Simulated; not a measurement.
# What PBEsol and HSE06 cost for Ga48As2O70

The system is a supercell of composition Ga48As2O70. A run at the HSE06 level (120 atoms, 1×1×1 shifted k mesh) needed 54 s, on one NVIDIA GB200 GPU and 8 threads of an Arm Neoverse V2. Every run below took under a minute.

Cell: 120 atoms, edges of 12.277, 9.142 and 11.621 Å, angles of 90°, 103.7° and 90°, 10.56 Å³ per atom. Single point with forces, populations and analysis of states, computed with an electronic-structure code. Settings: plane waves to 420 eV with PAW; a 1×1×1 shifted k mesh; no spin polarisation; symmetry off. HSE06 took 54 s on one NVIDIA GB200 GPU and 8 threads of an Arm Neoverse V2. Result: gap 3.53 eV, largest force 0.224 eV/Å.

Starting cell: 120 atoms, edges of 12.277, 9.142 and 11.621 Å, angles of 90°, 103.7° and 90°, 10.56 Å³ per atom. Its atoms' positions may differ from those above. Relaxation of the atoms, computed with an electronic-structure code. Further output: populations. Settings: plane waves to 420 eV with PAW; a 1×1×1 shifted k mesh; spin-polarised; symmetry off. PBEsol took 31 s on one NVIDIA H100 GPU and 4 threads of an AMD EPYC 7R13 (Zen 3). Result: gap 2.17 eV.

The HSE06 run was launched with `dft run in.yaml --threads 8 --pin off --max-ram 118750MiB --runs-dir r --events-out ev --progress --plain --backend cuda --devices 0, --max-vram 170GiB`.

Each time is the wall time of a single run on a shared host, where other jobs can slow it. Other jobs may have used the GPU too. The program was a development build of December 2026, and later builds may differ in speed. With spin, its times can include a search for a lower state. Gaps lie between the cell's highest filled and lowest empty level on the k mesh. Some runs may not have reached the lowest state. The results hold for the settings shown, and need not be converged.
